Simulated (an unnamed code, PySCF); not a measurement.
# How long does B3LYP take for C5H11F?

C5H11F (SMILES CC(C)(C)CF) has 17 atoms, and is taken here as neutral and with spin multiplicity 1. An NMR calculation at the B3LYP/pcSseg-1 level (157 basis functions) finished in 17 s in PySCF, on 1 thread of an Arm Neoverse V2.

Neighbour distances: C–F 1.37 Å, C–C 1.52 to 1.53 Å, C–H 1.10 Å. NMR calculations, computed with PySCF 2.14.0 (with in-house routines). Settings: pcSseg-1 (157 functions); density fitting. Each run used 1 thread of an Arm Neoverse V2.
- B97-D: 20 s; mean C shielding 137.1 ppm, mean H shielding 29.88 ppm, HOMO–LUMO gap 7.98 eV
- KT3: 20 s; mean C shielding 141.6 ppm, mean H shielding 29.83 ppm, HOMO–LUMO gap 7.83 eV
- B3LYP: 17 s; mean C shielding 136.9 ppm, mean H shielding 29.89 ppm, HOMO–LUMO gap 9.60 eV
- PBE0: 14 s; mean C shielding 143.3 ppm, mean H shielding 29.79 ppm, HOMO–LUMO gap 10.14 eV
- mPW1PW91: 12 s; mean C shielding 142.5 ppm, mean H shielding 29.84 ppm, HOMO–LUMO gap 10.22 eV

With matching settings and hardware, PBE0 took about 0.67 times as long as B97-D. A ratio under one can come from fewer iterations or a quieter host.

Another geometry was used too. Neighbour distances: C–F 1.37 Å, C–C 1.53 Å, C–H 1.09 to 1.10 Å. Single point, computed with the unnamed code. Settings: def2-SVP (139 functions); no search from other starts. r²SCAN-D4 result: energy −296.61098 hartree.

The r²SCAN-D4/def2-SVP run was launched with `dft run input.yaml --threads 2 --pin off --max-ram 4350MiB --events-out events.jsonl --progress --plain --runs-dir runs`.

Each time is the wall time of a single run on a host shared with other jobs, which makes it rough. Results belong to these settings; their convergence is not shown here.
